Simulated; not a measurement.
# What HSE06 and RPA@HF cost for C2H4O2Si

C2H4O2Si (SMILES O=C1OC1[SiH3]) has 9 atoms, and is taken here as neutral and with spin multiplicity 3, which need not be its ground state. A run at the RPA@HF/def2-TZVPD level (233 basis functions) took 97 s, on 2 threads of an Arm Neoverse V1.

Neighbour distances include: Si–C 1.88 Å, C–O 1.18 to 1.54 Å, C–C 1.45 Å, Si–H 1.48 Å. Single points, computed with an electronic-structure code. Settings: unrestricted. Each one ran with 2 threads of an Arm Neoverse V1.

| Method | Basis | Energy (hartree) | Correlation energy (hartree) | Dipole (D) | Wall time | Notes |
| --- | --- | --- | --- | --- | --- | --- |
| HSE06-D3(BJ) | pcseg-2 (210 functions) | −518.02583 | – | 2.37 | 23 s | also forces |
| RPA@HF | def2-TZVPD (233 functions) | −517.58916 | −0.99839 | – | 97 s | 9 frozen orbitals |

No ratio is drawn from the two times, since the runs differ in settings.

The RPA@HF/def2-TZVPD run was launched with `dft run in.yaml --threads 2 --pin off --events-out ev --progress --plain --max-ram 4352MiB`.

Each time is the wall time of a single run on a shared host, where other jobs can slow it. The times of the program are those of a development build of December 2026. Unless noted, its times include a search for a lower state from other starts. Results belong to these settings; their convergence is not shown here.
